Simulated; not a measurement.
# How long does PBE0 take for C16H48O6Si7?

C16H48O6Si7 has 77 atoms, and is taken here with a charge of −1 and with spin multiplicity 2. A run at the PBE0-D4/def2-SVP level (674 basis functions) needed 24 s, on one NVIDIA H100 GPU and 2 threads of an AMD EPYC 7R13 (Zen 3).

Neighbour distances: Si–O 1.67 to 1.69 Å, Si–C 1.87 to 1.89 Å, C–H 1.11 Å. Single points, computed with an electronic-structure code. Settings: def2-SVP (674 functions); unrestricted; no search from other starts; density fitting. Each run used one NVIDIA H100 GPU and 2 threads of an AMD EPYC 7R13 (Zen 3).

| Method | Energy (hartree) | Wall time | Notes |
| --- | --- | --- | --- |
| PBE-D4 | −3113.33784 | 15 s | started from an earlier run |
| PBE0-D4 | −3113.67824 | 24 s |  |
| r²SCANh-D4 | −3114.89319 | 23 s | started from an earlier run |

No ratio to PBE-D4 is drawn for PBE0-D4 or r²SCANh-D4, because of different settings or a start from an earlier run. The highest filled level lies above zero in at least one run, where the extra charge is then held only by the finite basis.

The PBE0-D4 run was launched with `dft run in.yaml --threads 2 --pin off --events-out ev --progress --plain --max-ram 32768MiB --backend cuda --devices 0, --max-vram 18GiB`.

Each time is the wall time of a single run on a shared host, where other jobs can slow it. Other jobs may have used the GPU too. The program was a development build of December 2026, and later builds may differ in speed. Results belong to these settings; their convergence is not shown here.
